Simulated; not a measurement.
# BSiH4Br: results and run times by method

BSiH4Br has 7 atoms, and is taken here with a charge of +1 and with spin multiplicity 2. A run at the r²SCAN-D3(BJ)-ATM/pcseg-2 level (163 basis functions) needed 13 s, on 2 threads of an Arm Neoverse V1. Every run below took under a minute.

Neighbour distances: B–Br 1.90 Å, B–Si 2.01 Å, Si–H 1.49 Å, B–H 1.19 Å. Single points with forces, run with an electronic-structure code. Settings: unrestricted. Hardware for each run: 2 threads of an Arm Neoverse V1.
- wPBEh (aug-pcseg-2, 247 functions): 18 s; energy −2890.14150 hartree
- r²SCAN-D3(BJ)-ATM (pcseg-2, 163 functions): 13 s; energy −2890.54101 hartree

No cost ratio is given, since the runs differ in settings.

The r²SCAN-D3(BJ)-ATM/pcseg-2 run was launched with `dft run in.yaml --threads 2 --pin off --events-out ev --progress --plain --max-ram 4352MiB`.

Times are wall-clock times, each measured once on a host shared with other jobs, which makes it rough. The program was a development build of December 2026, and later builds may differ in speed. Unless noted, its times include a search for a lower state from other starts. The results hold for the settings shown, and need not be converged.
